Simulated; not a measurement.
# C6H6BCl at 2 levels of theory: results, times and hardware

C6H6BCl (SMILES C=CB1C=CC=C1Cl) has 14 atoms, and is taken here as neutral and with spin multiplicity 1. A run at the r²SCAN-D4/def2-SVP level (146 basis functions) needed 5.4 s, on 2 threads of an Intel Xeon at 2.5 GHz (Skylake/Cascade Lake). Every run below took under ten seconds.

Neighbour distances: C–Cl 1.72 Å, C–C 1.34 to 1.48 Å, B–C 1.53 to 1.60 Å, C–H 1.08 to 1.09 Å. Single points, computed with an electronic-structure code. Hardware for each run: 2 threads of an Intel Xeon at 2.5 GHz (Skylake/Cascade Lake).
- r²SCAN-D4 (def2-SVP, 146 functions; no search from other starts): 5.4 s; energy −716.70972 hartree, HOMO–LUMO gap 1.60 eV
- HF (STO-3G, 50 functions): 0.85 s; energy −706.77890 hartree

No cost ratio is given, since the runs differ in settings.

The r²SCAN-D4/def2-SVP run was launched with `dft run input.yaml --threads 2 --pin off --max-ram 5220MiB --events-out events.jsonl --progress --plain --runs-dir runs`.

Times are wall-clock times, each measured once on a host shared with other jobs, which makes it rough. The times of the program are those of a development build of December 2026. Unless noted, its times include a search for a lower state from other starts. Results belong to these settings; their convergence is not shown here.
